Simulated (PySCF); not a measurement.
# C3H4NO at 2 levels of theory: results, times and hardware

C3H4NO (SMILES C#CC(N)[O-]) has 9 atoms, and is taken here with a charge of −1 and with spin multiplicity 1. An NMR calculation at the PBE0/pcSseg-1 level (105 basis functions) took 4.7 s in PySCF, on 1 thread of an Arm Neoverse V1.

Neighbour distances include: C–O 1.31 Å, C–N 1.51 Å, C–C 1.22 to 1.51 Å, N–H 1.02 Å. NMR calculation, computed with PySCF 2.14.0 (with in-house routines). Settings: pcSseg-1 (105 functions); density fitting. PBE0 took 4.7 s on 1 thread of an Arm Neoverse V1. Result: mean C shielding 101.2 ppm, mean H shielding 29.40 ppm, HOMO–LUMO gap 5.78 eV.

The geometry is the same as above. Single point, computed with PySCF 2.14.0 (with in-house routines). Settings: ma-def2-TZVP (199 functions); density fitting. ωB97X-D3(BJ) took 6.6 s on 1 thread of an Arm Neoverse V1. Result: energy −246.80884 hartree, HOMO–LUMO gap 6.79 eV.

Each time is the wall time of a single run on a shared host, where other jobs can slow it. The results hold for the settings shown, and need not be converged.
